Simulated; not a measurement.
# Timings for CH5NSSi: PBE0-DH and B2GP-PLYP

CH5NSSi (SMILES N[SiH]1CS1) has 9 atoms, and is taken here as neutral and with spin multiplicity 3, which need not be its ground state. A run at the B2GP-PLYP/def2-SVPD level (131 basis functions) finished in 12 s, on 2 threads of an Arm Neoverse V1. Every run below took under a minute.

Neighbour distances include: Si–S 2.09 Å, C–S 1.88 Å, Si–N 1.70 Å, Si–C 1.83 Å. Single point, computed with an electronic-structure code. Settings: def2-mTZVP (97 functions); unrestricted. PBE0-DH (12 frozen orbitals) took 7.5 s on 2 threads of an Arm Neoverse V1. Result: energy −782.99281 hartree.

Another geometry was used too. Neighbour distances include: Si–S 2.21 Å, C–S 1.98 Å, Si–N 1.63 Å, Si–C 1.28 Å. No bond of normal length joins CH3NSSi, H and H, which come within 1.37 Å. The geometry need not be a minimum. Single point, run with an electronic-structure code. Settings: def2-SVPD (131 functions); unrestricted. B2GP-PLYP (12 frozen orbitals) took 12 s on 2 threads of an Arm Neoverse V1. Result: energy −782.27697 hartree.

The B2GP-PLYP/def2-SVPD run was launched with `dft run in.yaml --threads 2 --pin off --events-out ev --progress --plain --max-ram 4352MiB`.

Each time is the wall time of a single run on a host shared with other jobs, which makes it rough. The program was a development build of December 2026, and later builds may differ in speed. Unless noted, its times include a search for a lower state from other starts. The results hold for the settings shown, and need not be converged.
